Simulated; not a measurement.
# How long does CCSD(T) take for C4H3ClN2O?

C4H3ClN2O (SMILES C=Cc1nnc(Cl)o1) has 11 atoms, and is taken here as neutral and with spin multiplicity 1. A run at the CCSD(T)/def2-SVP level (131 basis functions) needed 22 s, on 4 threads of an Arm Neoverse V1. Every run below took under a minute.

Neighbour distances include: C–Cl 1.70 Å, C–O 1.35 to 1.37 Å, N–N 1.38 Å, C–N 1.29 to 1.30 Å. Single points, computed with an electronic-structure code. Hardware for each run: 4 threads of an Arm Neoverse V1.

| Method | Basis | Energy (hartree) | Correlation energy (hartree) | Wall time | Notes |
| --- | --- | --- | --- | --- | --- |
| MP2 | def2-TZVPP (301 functions) | −797.98486 | −1.43269 | 9.0 s | 12 frozen orbitals |
| CCSD(T) | def2-SVP (131 functions) | −797.23268 | −1.23425 | 22 s | 12 frozen orbitals |

No cost ratio is given, since the runs differ in settings.

Another geometry was used too. Neighbour distances include: C–Cl 1.68 Å, C–O 1.35 to 1.36 Å, N–N 1.34 Å, C–N 1.29 to 1.30 Å. Single point, run with an electronic-structure code. Settings: def2-SVP (131 functions); no search from other starts. r²SCAN-D4 took 1.8 s on 4 threads of an Arm Neoverse V1. Result: energy −798.48616 hartree.

The CCSD(T)/def2-SVP run was launched with `dft run input.yaml --threads 4 --pin off --max-ram 7830MiB --events-out events.jsonl --progress --plain --runs-dir runs`.

Each time is the wall time of a single run on a host shared with other jobs, which makes it rough. The times of the program are those of a development build of December 2026. Unless noted, its times include a search for a lower state from other starts. The results hold for the settings shown, and need not be converged.
